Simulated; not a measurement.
The cost of calculations on Ag2Ge

Ag2Ge has 3 atoms, and is taken here as neutral and with spin multiplicity 1. A run at the CCSD(T)/def2-TZVPP level (160 basis functions) finished in 82 s, on 4 threads of an Arm Neoverse V1, building on an earlier run. Every run below took under five minutes.

Neighbour distances: Ag–Ag 3.02 Å, Ag–Ge 2.47 Å. Single points, run with an electronic-structure code. Each one ran with 4 threads of an Arm Neoverse V1.

Method        Basis                       Energy (hartree)  Correlation energy (hartree)  HOMO–LUMO gap (eV)  Dipole (D)  Wall time  Notes
PBE-D4        def2-TZVP (128 functions)   −2370.73156       –                             0.82                –           1.2 s      no search from other starts; core potential; started from an earlier run
revPBE-D4     def2-TZVP (128 functions)   −2370.97797       –                             0.85                –           1.3 s      no search from other starts; core potential; started from an earlier run
r²SCAN-D4     def2-TZVP (128 functions)   −2371.09176       –                             1.08                1.28        3.8 s      no search from other starts; core potential; started from an earlier run; also forces
HF            STO-3G (72 functions)       −12344.75728      –                             7.51                –           1.1 s      no search from other starts
CAM-B3LYP-D4  def2-TZVP (128 functions)   −2371.04515       –                             4.38                –           2.0 s      no search from other starts; core potential; started from an earlier run
PBE0-D4       def2-TZVP (128 functions)   −2370.72843       –                             2.33                –           2.4 s      core potential; started from an earlier run
r²SCANh-D4    def2-TZVP (128 functions)   −2371.04697       –                             1.65                –           3.6 s      no search from other starts; core potential; started from an earlier run
PBE-QIDH      def2-TZVP (128 functions)   −2370.13037       –                             –                   –           3.3 s      9 frozen orbitals; no search from other starts; core potential; started from an earlier run
MP2           def2-TZVP (128 functions)   −2368.79368       −1.21233                      –                   –           1.5 s      9 frozen orbitals; no search from other starts; core potential; started from an earlier run
RPA@PBE       def2-TZVP (128 functions)   −2369.12620       −1.62089                      –                   –           3.1 s      9 frozen orbitals; no search from other starts; core potential; started from an earlier run
CCSD(T)       def2-TZVPP (160 functions)  −2369.16875       −1.58666                      –                   –           82 s       9 frozen orbitals; no search from other starts; core potential; started from an earlier run

No ratio to PBE-D4/def2-TZVP is drawn for the higher levels, because of different settings or a start from an earlier run.

The CCSD(T)/def2-TZVPP run was launched with:
    dft run in.yaml --threads 4 --pin off --events-out ev --progress --plain --max-ram 3916MiB

Each time is the wall time of a single run on a shared host, where other jobs can slow it. The program was a development build of December 2026, and later builds may differ in speed. Unless noted, its times include a search for a lower state from other starts. The results hold for the settings shown, and need not be converged.
